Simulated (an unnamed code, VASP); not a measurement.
# What r²SCAN cost for Al2SbP3

The system is a crystal of composition Al2SbP3. A relaxation of cell and atoms at the r²SCAN+rVV10 level (6 atoms, 8×8×8 k mesh) took 4.5 min in the unnamed code, on 2 threads of an Arm Neoverse V2.

Starting cell: 6 atoms, space group Imm2, edges of 7.671 Å, angles of 150.8°, 46.6° and 144.6°, 21.22 Å³ per atom. Relaxation of cell and atoms, run with the unnamed code. Settings: plane waves to 500 eV with PAW; an 8×8×8 k mesh; no spin polarisation. r²SCAN+rVV10 took 4.5 min on 2 threads of an Arm Neoverse V2. Result: relaxed volume 22.25 Å³/atom, no gap.

The cell is the same as at the start above. Single point with forces, stress and fields on a grid, computed with VASP 6.6.1. Settings: plane waves to 520 eV with PAW (Al, P, Sb); a 6×6×6 k mesh; no spin polarisation; PBEsol. Result: no gap, pressure 0.1 GPa, largest force 0.052 eV/Å.

The r²SCAN+rVV10 run was launched with `dft run input.yaml --threads 2 --pin off --max-ram 2211MiB --backend cpu --events-out ev --progress --plain --runs-dir out`.

Each time is the wall time of a single run on a host shared with other jobs, which makes it rough. The unnamed code was a development build of December 2026, and later builds may differ in speed. Results belong to these settings; their convergence is not shown here.
